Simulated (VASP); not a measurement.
# Timings for MgMnCd6O8: PBE and r²SCAN

The system is a crystal of composition MgMnCd6O8. A run at the r²SCAN level (16 atoms, 6×6×6 k mesh) finished in 32 min in VASP, with 2 MPI ranks on an Intel Xeon Platinum 8375C (Ice Lake).

Cell: 16 atoms, space group Fm-3m, edges of 6.662 Å, angles of 60°, 13.07 Å³ per atom. Single points with forces, stress, populations and field gradients, computed with VASP 6.6.1. Settings: plane waves to 520 eV with PAW (Cd, Mg, Mn_pv, O); spin-polarised.

| Method | k mesh | Gap (eV) | Pressure (GPa) | Largest force (eV/Å) | Net moment (μB) | Wall time | Hardware |
| --- | --- | --- | --- | --- | --- | --- | --- |
| PBE | 5×5×5 | – | −0.6 | 0.045 | 4.98 | 11 min | 1 MPI rank, AMD EPYC (Zen 5) |
| r²SCAN | 6×6×6 | 0.19 | −5.3 | 0.042 | 5.00 | 32 min | 2 MPI ranks, Intel Xeon Platinum 8375C (Ice Lake) |

No ratio is drawn from the two times, since the runs differ in hardware and settings. The time of r²SCAN includes a first step with PBE, which took 9.9 min.

Each step of the r²SCAN run was launched with `mpirun -np 2 vasp_std > vasp.out`.

Each time is the wall time of a single run on a host shared with other jobs, which makes it rough. Gaps are read on the k mesh, which can miss the band edges. Results belong to these settings; their convergence is not shown here.
